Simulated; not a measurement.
# The cost of calculations on GaSiH4OF3

GaSiH4OF3 has 10 atoms, and is taken here with a charge of +1 and with spin multiplicity 2. A run at the B3LYP5/cc-pVTZ level (253 basis functions) finished in 1.8 min, on 4 threads of an Arm Neoverse V2.

Neighbour distances include: Ga–F 1.74 to 1.76 Å, Ga–O 2.01 Å, Si–O 1.71 Å, Si–H 1.47 to 1.48 Å. Single point, computed with an electronic-structure code. Settings: def2-SVP (126 functions); unrestricted. revPBE-D3(BJ)-ATM took 15 s on 4 threads of an Arm Neoverse V2. Result: energy −2590.31246 hartree.

Another geometry was used too. Neighbour distances include: Ga–F 1.66 to 1.83 Å, Ga–O 1.93 Å, Si–O 1.85 Å, Si–H 1.38 to 1.47 Å. The geometry need not be a minimum. Single point with forces, run with an electronic-structure code. Settings: cc-pVTZ (253 functions); unrestricted. B3LYP5 took 1.8 min on 4 threads of an Arm Neoverse V2. Result: energy −2591.17015 hartree.

The B3LYP5/cc-pVTZ run was launched with `dft run in.yaml --threads 4 --pin off --events-out ev --progress --plain --max-ram 11315MiB`.

Times are wall-clock times, each measured once on a shared host, where other jobs can slow it. The program was a development build of December 2026, and later builds may differ in speed. Unless noted, its times include a search for a lower state from other starts. The results hold for the settings shown, and need not be converged.
